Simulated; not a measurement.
# Timings for C2H6FGaO2: PBEsol and PBE0

C2H6FGaO2 has 12 atoms, and is taken here with a charge of −1 and with spin multiplicity 2. A run at the PBE0/x2c-TZVPPall level (287 basis functions) finished in 43 s, on 4 threads of an Arm Neoverse V1.

Neighbour distances: Ga–F 1.74 Å, Ga–O 1.76 Å, C–O 1.41 Å, C–H 1.09 to 1.10 Å. Single point, run with an electronic-structure code. Settings: def2-mTZVP (159 functions); unrestricted. PBEsol took 3.4 s on 4 threads of an Arm Neoverse V1. Result: energy −2251.90789 hartree.

Another geometry was used too. Neighbour distances: Ga–F 1.73 Å, Ga–O 1.73 to 1.81 Å, C–O 1.42 to 1.45 Å, C–H 1.08 to 1.17 Å. The geometry need not be a minimum. Single point, run with an electronic-structure code. Settings: x2c-TZVPPall (287 functions); restricted open-shell. PBE0 took 43 s on 4 threads of an Arm Neoverse V1. Result: energy −2273.77596 hartree.

The PBE0/x2c-TZVPPall run was launched with `dft run in.yaml --threads 4 --pin off --events-out ev --progress --plain --max-ram 10444MiB`.

Each time is the wall time of a single run on a host shared with other jobs, which makes it rough. The program was a development build of December 2026, and later builds may differ in speed. Unless noted, its times include a search for a lower state from other starts. The results hold for the settings shown, and need not be converged.
